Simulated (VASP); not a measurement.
# The cost of calculations on ThRu2

The system is a crystal of composition ThRu2. A run at the r²SCAN level (3 atoms, 10×10×8 k mesh) finished in 11 min in VASP, with 1 MPI rank on an Intel Xeon.

Cell: 3 atoms, space group P6/mmm, edges of 4.255, 4.255 and 4.119 Å, angles of 90°, 90° and 120°, 21.53 Å³ per atom. Single points with forces and stress, run with VASP 6.6.1. Settings: a 10×10×8 k mesh; no spin polarisation. Hardware for each run: 1 MPI rank on an Intel Xeon.

| Method | Basis | Gap (eV) | Pressure (GPa) | Wall time |
| --- | --- | --- | --- | --- |
| PBE | PAW (Ru_pv, Th), 500 eV | none | 0.1 | 73 s |
| PBEsol | PAW (Ru_pv, Th), 500 eV | none | −5.5 | 64 s |
| r²SCAN | PAW (Ru_pv, Th), 800 eV | none | −1.2 | 11 min |

No ratio to PBE is drawn for r²SCAN, since the runs differ in settings. The time of r²SCAN includes a first step with PBE, which took 2.4 min.

Each step of the r²SCAN run was launched with `mpirun -np 1 vasp_std > vasp.out`.

Each time is the wall time of a single run on a host shared with other jobs, which makes it rough. Results belong to these settings; their convergence is not shown here.
